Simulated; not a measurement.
What HF and r²SCAN cost for C2H5BF

C2H5BF (SMILES B[C](C)F) has 9 atoms, and is taken here as neutral and with spin multiplicity 2. A run at the r²SCAN-D4/def2-SVP level (81 basis functions) needed 1.9 s, on 2 threads of an Arm Neoverse V1. Every run below took under ten seconds.

Neighbour distances include: C–F 1.35 Å, C–C 1.48 Å, B–C 1.51 Å, C–H 1.09 Å. Single points, run with an electronic-structure code. Settings: unrestricted. Each run used 2 threads of an Arm Neoverse V1.

Method     Basis                    Energy (hartree)  Wall time  Notes
r²SCAN-D4  def2-SVP (81 functions)  −203.58208        1.9 s      no search from other starts
HF         STO-3G (25 functions)    −200.08652        0.12 s

No cost ratio is given, since the runs differ in settings.

The r²SCAN-D4/def2-SVP run was launched with:
    dft run input.yaml --threads 2 --pin off --max-ram 4350MiB --events-out events.jsonl --progress --plain --runs-dir runs

Times are wall-clock times, each measured once on a shared host, where other jobs can slow it. The times of the program are those of a development build of December 2026. Unless noted, its times include a search for a lower state from other starts. Results belong to these settings; their convergence is not shown here.
